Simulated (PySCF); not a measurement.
# Timings for C6H12FO2: ωB97X and PBE0

C6H12FO2 (SMILES CC(C)(C)COC([O-])F) has 21 atoms, and is taken here with a charge of −1 and with spin multiplicity 1. An NMR calculation at the PBE0/pcSseg-1 level (213 basis functions) finished in 35 s in PySCF, on 1 thread of an Arm Neoverse V1. Every run below took under a minute.

Neighbour distances: C–F 1.55 Å, C–O 1.24 to 1.45 Å, C–C 1.53 to 1.54 Å, C–H 1.10 to 1.12 Å. NMR calculation, run with PySCF 2.14.0 (with in-house routines). Settings: pcSseg-1 (213 functions); density fitting. PBE0 took 35 s on 1 thread of an Arm Neoverse V1. Result: mean C shielding 132.2 ppm, mean H shielding 29.50 ppm, HOMO–LUMO gap 6.24 eV.

The geometry is the same as above. Single point, computed with PySCF 2.14.0 (with in-house routines). Settings: ma-def2-SVP (222 functions); density fitting; continuum solvent, dichloromethane. ωB97X-D3(BJ) took 20 s on 1 thread of an Arm Neoverse V1. Result: energy −486.12460 hartree, HOMO–LUMO gap 10.60 eV.

Each time is the wall time of a single run on a host shared with other jobs, which makes it rough. The results hold for the settings shown, and need not be converged.
